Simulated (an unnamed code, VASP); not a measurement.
What PBE and r²SCAN cost for Cd2TeS

The system is a crystal of composition Cd2TeS. A run at the r²SCAN level (4 atoms, 8×8×8 k mesh) took 26 min in VASP, with 1 MPI rank on an AMD EPYC (Zen 5).

Cell: 4 atoms, space group R-3m, edges of 7.116 Å, angles of 33.2°, 24.10 Å³ per atom. Single points with forces and stress, computed with VASP 6.6.1. Settings: an 8×8×8 k mesh; no spin polarisation. Each one ran with 1 MPI rank on an AMD EPYC (Zen 5).

Method  Basis                    Gap (eV)  Pressure (GPa)  Largest force (eV/Å)  Wall time  Notes
PBE     PAW (Cd, S, Te), 500 eV  none      1.6             0.078                 4.7 min    also fields on a grid
r²SCAN  PAW (Cd, S, Te), 550 eV  none      0.3             0.020                 26 min

No cost ratio is given, since the runs differ in settings. The time of r²SCAN includes a first step with PBE, which took 4.9 min.

Starting cell: 4 atoms, space group R-3m, edges of 7.227 Å, angles of 32.8°, 24.63 Å³ per atom. Relaxation of cell and atoms, run with the unnamed code. Settings: plane waves to 500 eV with PAW; a 6×6×6 k mesh; no spin polarisation; r²SCAN. Result: relaxed volume 24.10 Å³/atom, no gap.

Each step of the r²SCAN (VASP) run was launched with:
    mpirun -np 1 vasp_std > vasp.out

Each time is the wall time of a single run on a host shared with other jobs, which makes it rough. The unnamed code was a development build of December 2026. Results belong to these settings; their convergence is not shown here.
